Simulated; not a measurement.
# What PBEsol and HSE06 cost for MoAl31N32

The system is a supercell of composition MoAl31N32 with a charge of +2 per cell. A run at the HSE06 level (64 atoms, 1×1×1 shifted k mesh) took 4.0 min, on 7 threads of an Arm Neoverse V2.

Cell: 64 atoms, edges of 8.755 Å, angles of 90°, 10.49 Å³ per atom. Single point with forces, populations and analysis of states, run with an electronic-structure code. Settings: plane waves to 420 eV with PAW; a 1×1×1 shifted k mesh; spin-polarised; symmetry off. HSE06 took 4.0 min on 7 threads of an Arm Neoverse V2. Result: gap 1.68 eV, largest force 0.186 eV/Å, net moment 1.00 μB.

Starting cell: 64 atoms, edges of 8.755 Å, angles of 90°, 10.49 Å³ per atom. Its atoms' positions may differ from those above. Relaxation of the atoms, computed with an electronic-structure code. Further output: populations. Settings: plane waves to 420 eV with PAW; a 1×1×1 shifted k mesh; spin-polarised; symmetry off. PBEsol took 80 s on 7 threads of an Arm Neoverse V2. Result: gap 0.07 eV, net moment 1.00 μB.

The HSE06 run was launched with `dft run in.yaml --threads 7 --pin off --max-ram 13300MiB --runs-dir r --events-out ev --progress --plain`.

Each time is the wall time of a single run on a host shared with other jobs, which makes it rough. The times of the program are those of a development build of December 2026. With spin, its times can include a search for a lower state. Gaps lie between the cell's highest filled and lowest empty level on the k mesh. The 1×1×1 mesh is coarse, and a denser one would cost more. The results hold for the settings shown, and need not be converged.
